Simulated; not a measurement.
# Timings for Sr2Pd2Al: PBE and r²SCAN

The system is a crystal of composition Sr2Pd2Al. A run at the r²SCAN level (5 atoms, 8×8×8 k mesh) took 25 s, on 1 thread of an Intel Xeon 6975P-C (Granite Rapids). Every run below took under a minute.

Starting cell: 5 atoms, space group Cmmm, edges of 7.445, 7.445 and 4.355 Å, angles of 90°, 90° and 150.7°, 23.65 Å³ per atom. Relaxation of cell and atoms, run with an electronic-structure code. Settings: plane waves to 420 eV with PAW; a 5×5×4 k mesh; no spin polarisation. PBE took 23 s on 1 thread of an Intel Xeon 6975P-C (Granite Rapids). Result: relaxed volume 26.12 Å³/atom, no gap.

Another cell: 5 atoms, space group Cmmm, edges of 7.244, 7.244 and 4.290 Å, angles of 90°, 90° and 144.5°, 26.16 Å³ per atom. Single point with forces and stress, run with an electronic-structure code. Settings: plane waves to 500 eV with PAW; an 8×8×8 k mesh; no spin polarisation. r²SCAN took 25 s on 1 thread of an Intel Xeon 6975P-C (Granite Rapids). Result: no gap, pressure −1.0 GPa, largest force 0.049 eV/Å.

The r²SCAN run was launched with `dft run input.yaml --threads 1 --pin off --max-ram 2560MiB --backend cpu --events-out ev --progress --plain --runs-dir out`.

Times are wall-clock times, each measured once on a host shared with other jobs, which makes it rough. The times of the program are those of a development build of December 2026. Results belong to these settings; their convergence is not shown here.
